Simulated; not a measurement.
How long does CCSD(T) take for C3H7NTe?

C3H7NTe (SMILES C=C(N)[Te]C) has 12 atoms, and is taken here as neutral and with spin multiplicity 1. A run at the CCSD(T)/def2-TZVPP level (272 basis functions) took 14 min, on 4 threads of an AMD EPYC.

Neighbour distances include: C–Te 2.11 to 2.13 Å, C–N 1.38 Å, C–C 1.33 Å, N–H 1.01 Å. Single points, run with an electronic-structure code. Settings: core potential. Each run used 4 threads of an AMD EPYC.

Method     Basis                       Energy (hartree)  Correlation energy (hartree)  HOMO–LUMO gap (eV)  Dipole (D)  Wall time  Notes
PBE-D4     def2-TZVPP (272 functions)  −441.12357        –                             3.35                1.40        13 s       also forces
r²SCAN-D4  def2-TZVPP (272 functions)  −441.35055        –                             3.75                1.47        18 s       also forces
PBE0-D4    def2-TZVPP (272 functions)  −441.15663        –                             5.18                –           17 s
ωB97M-V    def2-TZVPP (272 functions)  −441.23275        –                             9.03                1.43        36 s       also forces
ωB97X-V    def2-TZVPP (272 functions)  −441.27723        –                             9.33                –           30 s
B2PLYP     def2-TZVPP (272 functions)  −441.01546        –                             –                   –           25 s       8 frozen orbitals
MP2        def2-QZVPP (520 functions)  −440.56520        −1.39539                      –                   –           76 s       8 frozen orbitals
CCSD(T)    def2-TZVPP (272 functions)  −440.39965        −1.24005                      –                   –           14 min     8 frozen orbitals

On like hardware and at like settings, r²SCAN-D4/def2-TZVPP took about 1.4 times as long as PBE-D4/def2-TZVPP, and ωB97M-V/def2-TZVPP about 2.9 times. No ratio to PBE-D4/def2-TZVPP is drawn for the other higher levels, since the runs differ in settings.

The CCSD(T)/def2-TZVPP run was launched with:
    dft run in.yaml --threads 4 --pin off --events-out ev --progress --plain --max-ram 10444MiB

Each time is the wall time of a single run on a host shared with other jobs, which makes it rough. The times of the program are those of a development build of December 2026. Unless noted, its times include a search for a lower state from other starts. Results belong to these settings; their convergence is not shown here.
